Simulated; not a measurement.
# What PBEsol and HSE06 cost for CuZn15Sn16P32

The system is a supercell of composition CuZn15Sn16P32 with a charge of +1 per cell. A run at the HSE06 level (64 atoms, 1×1×1 shifted k mesh) finished in 60 s, on one NVIDIA GB200 GPU and 8 threads of an Arm Neoverse V2.

Cell: 64 atoms, edges of 11.244, 11.244 and 11.281 Å, angles of 90°, 22.28 Å³ per atom. Single point with forces, populations and analysis of states, run with an electronic-structure code. Settings: plane waves to 420 eV with PAW; a 1×1×1 shifted k mesh; spin-polarised; symmetry off. HSE06 took 60 s on one NVIDIA GB200 GPU and 8 threads of an Arm Neoverse V2. Result: largest force 0.480 eV/Å.

At one k point in this cell, the results of HSE06 may be off.

Starting cell: 64 atoms, edges of 11.244, 11.244 and 11.281 Å, angles of 90°, 22.28 Å³ per atom. Its atoms' positions may differ from those above. Relaxation of the atoms, run with an electronic-structure code. Further output: populations. Settings: plane waves to 420 eV with PAW; a 1×1×1 shifted k mesh; no spin polarisation; symmetry off. PBEsol took 8.0 s on one NVIDIA GB300 GPU and 8 threads of an Arm Neoverse V2. Result: gap 0.04 eV.

The HSE06 run was launched with `dft run in.yaml --threads 8 --pin off --max-ram 118750MiB --runs-dir r --events-out ev --progress --plain --backend cuda --devices 0, --max-vram 170GiB`.

Each time is the wall time of a single run on a host shared with other jobs, which makes it rough. Other jobs may have used the GPU too. The times of the program are those of a development build of December 2026. With spin, its times can include a search for a lower state. Gaps lie between the cell's highest filled and lowest empty level on the k mesh. Results belong to these settings; their convergence is not shown here.
